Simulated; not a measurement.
# The cost of calculations on MgIn32P32

The system is a supercell of composition MgIn32P32 with a charge of +2 per cell. A run at the HSE06 level (65 atoms, 1×1×1 shifted k mesh) finished in 28 s, on one NVIDIA GB200 GPU and 8 threads of an Arm Neoverse V2. Every run below took under a minute.

Cell: 65 atoms, edges of 11.756 Å, angles of 90°, 25.00 Å³ per atom. Single point with forces, populations and analysis of states, computed with an electronic-structure code. Settings: plane waves to 420 eV with PAW; a 1×1×1 shifted k mesh; no spin polarisation; symmetry off. HSE06 took 28 s on one NVIDIA GB200 GPU and 8 threads of an Arm Neoverse V2. Result: gap 2.40 eV, largest force 0.082 eV/Å.

Starting cell: 65 atoms, edges of 11.756 Å, angles of 90°, 25.00 Å³ per atom. Its atoms' positions may differ from those above. Relaxation of the atoms, computed with an electronic-structure code. Further output: populations. Settings: plane waves to 420 eV with PAW; a 1×1×1 shifted k mesh; no spin polarisation; symmetry off. PBEsol took 3.9 s on one NVIDIA GB200 GPU and 8 threads of an Arm Neoverse V2. Result: gap 1.55 eV.

The HSE06 run was launched with `dft run in.yaml --threads 8 --pin off --max-ram 118750MiB --runs-dir r --events-out ev --progress --plain --backend cuda --devices 0, --max-vram 170GiB`.

Times are wall-clock times, each measured once on a host shared with other jobs, which makes it rough. Other jobs may have used the GPU too. The times of the program are those of a development build of December 2026. Gaps lie between the cell's highest filled and lowest empty level on the k mesh. The results hold for the settings shown, and need not be converged.
